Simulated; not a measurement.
# The cost of calculations on CH2CaO

CH2CaO (SMILES [CH]1=[O+][CaH-]1) has 5 atoms, and is taken here as neutral and with spin multiplicity 3, which need not be its ground state. A run at the PBE0/def2-TZVPD level (131 basis functions) took 3.9 s, on 2 threads of an Arm Neoverse V1.

Neighbour distances include: Ca–O 1.98 Å, Ca–C 2.31 Å, C–O 1.27 Å, Ca–H 1.73 Å. Single points, run with an electronic-structure code. Settings: unrestricted. Hardware for each run: 2 threads of an Arm Neoverse V1.

| Method | Basis | Energy (hartree) | Wall time | Notes |
| --- | --- | --- | --- | --- |
| r²SCAN-D4 | def2-SVP (62 functions) | −791.72782 | 2.1 s | no search from other starts |
| HF | STO-3G (25 functions) | −782.16185 | 0.18 s |  |

No ratio is drawn from the two times, since the runs differ in settings.

Another geometry was used too. Neighbour distances include: Ca–O 2.26 Å, Ca–C 2.37 Å, C–O 1.26 Å, Ca–H 2.05 Å. Single point, computed with an electronic-structure code. Settings: def2-TZVPD (131 functions); unrestricted. PBE0 took 3.9 s on 2 threads of an Arm Neoverse V1. Result: energy −791.74973 hartree.

The PBE0/def2-TZVPD run was launched with `dft run input.yaml --threads 2 --pin off --max-ram 4350MiB --events-out events.jsonl --progress --plain --runs-dir runs`.

Times are wall-clock times, each measured once on a shared host, where other jobs can slow it. The times of the program are those of a development build of December 2026. Unless noted, its times include a search for a lower state from other starts. Results belong to these settings; their convergence is not shown here.
